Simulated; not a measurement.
# BeCu2GeSe4: results and run times by method

The system is a crystal of composition BeCu2GeSe4. A run at the r²SCAN level (8 atoms, 6×6×6 k mesh) finished in 69 s, on 2 threads of an Arm Neoverse V1. Every run below took under five minutes.

Cell: 8 atoms, space group I-4, edges of 6.615 Å, angles of 130.8°, 130.8° and 72.1°, 20.25 Å³ per atom. Single points with forces, stress and bands on a path, computed with an electronic-structure code. Settings: a 6×6×6 k mesh; no spin polarisation. Each one ran with 2 threads of an Arm Neoverse V1.
- PBE (plane waves to 420 eV with PAW): 31 s; gap 0.40 eV, pressure 2.1 GPa, largest force 0.233 eV/Å
- r²SCAN (plane waves to 500 eV with PAW): 69 s; gap 0.62 eV, pressure 0.0 GPa, largest force 0.001 eV/Å

No ratio is drawn from the two times, since the runs differ in settings.

The r²SCAN run was launched with `dft run input.yaml --threads 2 --pin off --max-ram 3686MiB --backend cpu --events-out ev --progress --plain --runs-dir out`.

Times are wall-clock times, each measured once on a host shared with other jobs, which makes it rough. The times of the program are those of a development build of December 2026. Gaps are read on the k mesh, which can miss the band edges. Results belong to these settings; their convergence is not shown here.
